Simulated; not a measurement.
# Timings for TiSiH3OCl3: LC-ωPBE and PBE0

TiSiH3OCl3 has 9 atoms, and is taken here with a charge of +1 and with spin multiplicity 2. A run at the PBE0/def2-SVPD level (186 basis functions) took 5.2 min, on 2 threads of an Arm Neoverse V1. Every run below took under ten minutes.

Neighbour distances: Ti–Cl 2.17 Å, Ti–O 1.73 Å, Si–O 1.69 Å, Si–H 1.49 Å. Single point, run with an electronic-structure code. Settings: def2-SVPD (186 functions); unrestricted. PBE0 took 5.2 min on 2 threads of an Arm Neoverse V1. Result: energy −2594.95631 hartree.

Another geometry was used too. Neighbour distances: Ti–Cl 2.18 Å, Ti–O 1.74 Å, Si–O 1.66 Å, Si–H 1.48 Å. Single point with forces, computed with an electronic-structure code. Settings: cc-pVTZ (276 functions); restricted open-shell. LC-ωPBE took 4.1 min on 4 threads of an Arm Neoverse V2. Result: energy −2595.86510 hartree.

The PBE0/def2-SVPD run was launched with `dft run input.yaml --threads 2 --pin off --max-ram 6090MiB --events-out events.jsonl --progress --plain --runs-dir runs`.

Each time is the wall time of a single run on a host shared with other jobs, which makes it rough. The times of the program are those of a development build of December 2026. Unless noted, its times include a search for a lower state from other starts. Results belong to these settings; their convergence is not shown here.
